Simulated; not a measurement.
# What HF and r²SCAN cost for CH4KNS

CH4KNS has 8 atoms, and is taken here as neutral and with spin multiplicity 1. A run at the r²SCAN-D4/def2-SVP level (90 basis functions) took 2.1 s, on 2 threads of an Arm Neoverse V1. Every run below took under ten seconds.

Neighbour distances include: K–S 3.72 Å, K–N 2.91 Å, K–C 3.38 Å, C–S 1.73 Å. Single points, computed with an electronic-structure code. Each run used 2 threads of an Arm Neoverse V1.
- r²SCAN-D4 (def2-SVP, 90 functions; no search from other starts): 2.1 s; energy −1092.89772 hartree
- HF (STO-3G, 36 functions): 0.16 s; energy −1079.58472 hartree

No ratio is drawn from the two times, since the runs differ in settings.

The r²SCAN-D4/def2-SVP run was launched with `dft run input.yaml --threads 2 --pin off --max-ram 4350MiB --events-out events.jsonl --progress --plain --runs-dir runs`.

Each time is the wall time of a single run on a host shared with other jobs, which makes it rough. The program was a development build of December 2026, and later builds may differ in speed. Unless noted, its times include a search for a lower state from other starts. Results belong to these settings; their convergence is not shown here.
